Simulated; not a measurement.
# Timings for AgNH2S: HF and r²SCAN

AgNH2S (SMILES [SH]#[N+][AgH-]) has 5 atoms, and is taken here as neutral and with spin multiplicity 1. A run at the r²SCAN-D4/def2-SVP level (73 basis functions) took 4.8 s, on 1 thread of an AMD EPYC (Zen 3).

Neighbour distances: Ag–N 1.97 Å, N–S 1.51 Å, Ag–H 1.56 Å, S–H 1.42 Å. Single points, computed with an electronic-structure code. Hardware for each run: 1 thread of an AMD EPYC (Zen 3).

| Method | Basis | Energy (hartree) | Wall time | Notes |
| --- | --- | --- | --- | --- |
| r²SCAN-D4 | def2-SVP (73 functions) | −600.81558 | 4.8 s | no search from other starts; core potential |
| HF | STO-3G (43 functions) | −5594.49936 | 4.5 s |  |

No cost ratio is given, since the runs differ in settings. A busy host probably lengthened the run of HF/STO-3G.

The r²SCAN-D4/def2-SVP run was launched with `dft run input.yaml --threads 1 --pin off --max-ram 2610MiB --events-out events.jsonl --progress --plain --runs-dir runs`.

Times are wall-clock times, each measured once on a host shared with other jobs, which makes it rough. The program was a development build of December 2026, and later builds may differ in speed. Unless noted, its times include a search for a lower state from other starts. The results hold for the settings shown, and need not be converged.
